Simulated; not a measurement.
# Timings for GdN3F2: PBE and r²SCAN

The system is a crystal of composition GdN3F2. A run at the r²SCAN level (6 atoms, 12×12×12 k mesh) needed 2.6 min, on 1 thread of an Intel Xeon at 2.7 GHz.

Cell: 6 atoms, space group R-3m, edges of 5.676 Å, angles of 39.4°, 11.05 Å³ per atom. Single points with forces, stress and populations, computed with an electronic-structure code. Settings: a 12×12×12 k mesh; spin-polarised. Each run used 1 thread of an Intel Xeon at 2.7 GHz.
- PBE (plane waves to 420 eV with PAW; also bands on a path, DOS, Bader charges and fields on a grid): 3.7 min; no gap, pressure 0.0 GPa, largest force 0.001 eV/Å, net moment 6.01 μB
- r²SCAN (plane waves to 500 eV with PAW): 2.6 min; no gap, pressure −3.2 GPa, largest force 0.091 eV/Å, net moment 5.50 μB

No cost ratio is given, since the runs differ in settings.

The r²SCAN run was launched with `dft run input.yaml --threads 1 --pin off --max-ram 2560MiB --backend cpu --events-out ev --progress --plain --runs-dir out`.

Times are wall-clock times, each measured once on a host shared with other jobs, which makes it rough. The times of the program are those of a development build of December 2026. With spin, its times can include a search for a lower state. Some runs may not have reached the lowest state. The results hold for the settings shown, and need not be converged.
